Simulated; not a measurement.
# C2H5BO at 11 levels of theory: results, times and hardware

C2H5BO has 9 atoms, and is taken here as neutral and with spin multiplicity 1. A run at the CCSD(T)/def2-TZVPP level (194 basis functions) took 44 s, on 4 threads of an Intel Xeon at 2.5 GHz. Every run below took under a minute.

Neighbour distances: C–O 1.50 Å, B–O 1.33 Å, B–C 1.51 to 1.54 Å, C–H 1.09 Å. The geometry need not be a minimum. Single points, computed with an electronic-structure code. Each one ran with 4 threads of an Intel Xeon at 2.5 GHz.

| Method | Basis | Energy (hartree) | Correlation energy (hartree) | HOMO–LUMO gap (eV) | Wall time | Notes |
| --- | --- | --- | --- | --- | --- | --- |
| BLYP-D4 | def2-TZVPP (194 functions) | −179.31402 | – | – | 2.4 s |  |
| PBE-D4 | def2-TZVPP (194 functions) | −179.14288 | – | – | 2.4 s |  |
| B97M-V | def2-TZVPP (194 functions) | −179.36215 | – | – | 7.0 s |  |
| r²SCAN-D4 | def2-TZVPP (194 functions) | −179.26611 | – | – | 4.1 s |  |
| B3LYP-D4 | def2-TZVPP (194 functions) | −179.38639 | – | – | 2.3 s |  |
| PBE0-D4 | def2-TZVPP (194 functions) | −179.15811 | – | 8.22 | 2.8 s |  |
| ωB97M-V | def2-TZVPP (194 functions) | −179.29146 | – | – | 8.0 s |  |
| B2PLYP | def2-TZVPP (194 functions) | −179.21953 | – | – | 6.0 s | 4 frozen orbitals |
| MP2 | def2-QZVPP (378 functions) | −178.99208 | −0.71916 | – | 22 s | 4 frozen orbitals |
| RPA@PBE | def2-TZVPP (194 functions) | −179.32188 | −1.09684 | – | 6.0 s | 4 frozen orbitals |
| CCSD(T) | def2-TZVPP (194 functions) | −178.99382 | −0.72933 | – | 44 s | 4 frozen orbitals |

At the same numerical settings on the same kind of machine, B2PLYP/def2-TZVPP took about 2.5 times as long as PBE-D4/def2-TZVPP, RPA@PBE/def2-TZVPP about 2.5 times and CCSD(T)/def2-TZVPP about 18 times. No ratio to PBE-D4/def2-TZVPP is drawn for MP2/def2-QZVPP, since the runs differ in settings.

The CCSD(T)/def2-TZVPP run was launched with `dft run in.yaml --threads 4 --pin off --events-out ev --progress --plain --max-ram 9574MiB`.

Each time is the wall time of a single run on a shared host, where other jobs can slow it. The times of the program are those of a development build of December 2026. Unless noted, its times include a search for a lower state from other starts. Results belong to these settings; their convergence is not shown here.
